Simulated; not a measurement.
# C2HGaSe at 3 levels of theory: results, times and hardware

C2HGaSe (SMILES C#C[Se][Ga]) has 5 atoms, and is taken here as neutral and with spin multiplicity 1. A run at the CCSD(T)/def2-TZVP level (164 basis functions) took 79 s, on 2 threads of an Intel Xeon at 2.5 GHz (Skylake/Cascade Lake). Every run below took under five minutes.

Neighbour distances: Ga–Se 2.59 Å, C–Se 1.83 Å, C–C 1.23 Å, C–H 1.07 Å. Single points, run with an electronic-structure code. Hardware for each run: 2 threads of an Intel Xeon at 2.5 GHz (Skylake/Cascade Lake).

| Method | Basis | Energy (hartree) | Correlation energy (hartree) | HOMO–LUMO gap (eV) | Dipole (D) | Wall time | Notes |
| --- | --- | --- | --- | --- | --- | --- | --- |
| PBE0 | def2-TZVPD (194 functions) | −4402.58396 | – | 4.70 | 2.52 | 24 s | also forces |
| CCSD(T) | def2-TZVP (164 functions) | −4400.21838 | −0.81278 | – | – | 79 s | 20 frozen orbitals |

No cost ratio is given, since the runs differ in settings.

Another geometry was used too. Neighbour distances: Ga–Se 2.64 Å, C–Se 1.80 Å, C–C 1.22 Å, C–H 1.06 Å. Single point, computed with an electronic-structure code. Settings: def2-SVP (97 functions); no search from other starts. r²SCAN-D4 took 3.6 s on 2 threads of an Intel Xeon at 2.5 GHz (Skylake/Cascade Lake). Result: energy −4402.52558 hartree.

The CCSD(T)/def2-TZVP run was launched with `dft run input.yaml --threads 2 --pin off --max-ram 4350MiB --events-out events.jsonl --progress --plain --runs-dir runs`.

Times are wall-clock times, each measured once on a shared host, where other jobs can slow it. The program was a development build of December 2026, and later builds may differ in speed. Unless noted, its times include a search for a lower state from other starts. The results hold for the settings shown, and need not be converged.
